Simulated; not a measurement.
# Zn64CS64 at 2 levels of theory: results, times and hardware

The system is a supercell of composition Zn64CS64. A run at the HSE06 level (129 atoms, 1×1×1 shifted k mesh) took 84 s, on one NVIDIA H100 GPU and 4 threads of an AMD EPYC 7R13 (Zen 3). Every run below took under five minutes.

Cell: 129 atoms, edges of 15.397 Å, angles of 60°, 20.01 Å³ per atom. Single points with forces, run with an electronic-structure code. Settings: a 1×1×1 shifted k mesh; no spin polarisation. Hardware for each run: one NVIDIA H100 GPU and 4 threads of an AMD EPYC 7R13 (Zen 3).

| Method | Basis | Gap (eV) | Largest force (eV/Å) | Wall time |
| --- | --- | --- | --- | --- |
| r²SCAN | PAW (an earlier set), 500 eV | 1.94 | 0.175 | 5.9 s |
| HSE06 | PAW (an earlier set), 420 eV | 2.57 | 0.166 | 84 s |

No ratio is drawn from the two times, since the runs differ in settings.

Each time is the wall time of a single run on a host shared with other jobs, which makes it rough. Other jobs may have used the GPU too. The times of the program are those of a development build of December 2026. Gaps lie between the cell's highest filled and lowest empty level on the k mesh. The results hold for the settings shown, and need not be converged.
